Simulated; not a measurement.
# How long does CCSD(T) take for C4H4BF2N?

C4H4BF2N (SMILES CC(=CC#N)B(F)F) has 12 atoms, and is taken here as neutral and with spin multiplicity 1. A run at the CCSD(T)/def2-SVP level (132 basis functions) finished in 20 s, on 4 threads of an Arm Neoverse V2. Every run below took under a minute.

Neighbour distances include: B–F 1.31 to 1.32 Å, C–N 1.16 Å, C–C 1.35 to 1.50 Å, B–C 1.57 Å. Single points, run with an electronic-structure code. Hardware for each run: 4 threads of an Arm Neoverse V2.

| Method | Basis | Energy (hartree) | Correlation energy (hartree) | Wall time | Notes |
| --- | --- | --- | --- | --- | --- |
| MP2 | def2-TZVPP (304 functions) | −433.50643 | −1.40572 | 6.0 s | 8 frozen orbitals |
| CCSD(T) | def2-SVP (132 functions) | −432.78609 | −1.19843 | 20 s | 8 frozen orbitals |

No ratio is drawn from the two times, since the runs differ in settings.

Another geometry was used too. Neighbour distances include: B–F 1.31 to 1.32 Å, C–N 1.15 Å, C–C 1.35 to 1.50 Å, B–C 1.57 Å. Single point, computed with an electronic-structure code. Settings: def2-SVP (132 functions); no search from other starts. r²SCAN-D4 took 1.4 s on 4 threads of an Arm Neoverse V2. Result: energy −433.66391 hartree.

The CCSD(T)/def2-SVP run was launched with `dft run input.yaml --threads 4 --pin off --max-ram 7830MiB --events-out events.jsonl --progress --plain --runs-dir runs`.

Times are wall-clock times, each measured once on a host shared with other jobs, which makes it rough. The program was a development build of December 2026, and later builds may differ in speed. Unless noted, its times include a search for a lower state from other starts. Results belong to these settings; their convergence is not shown here.
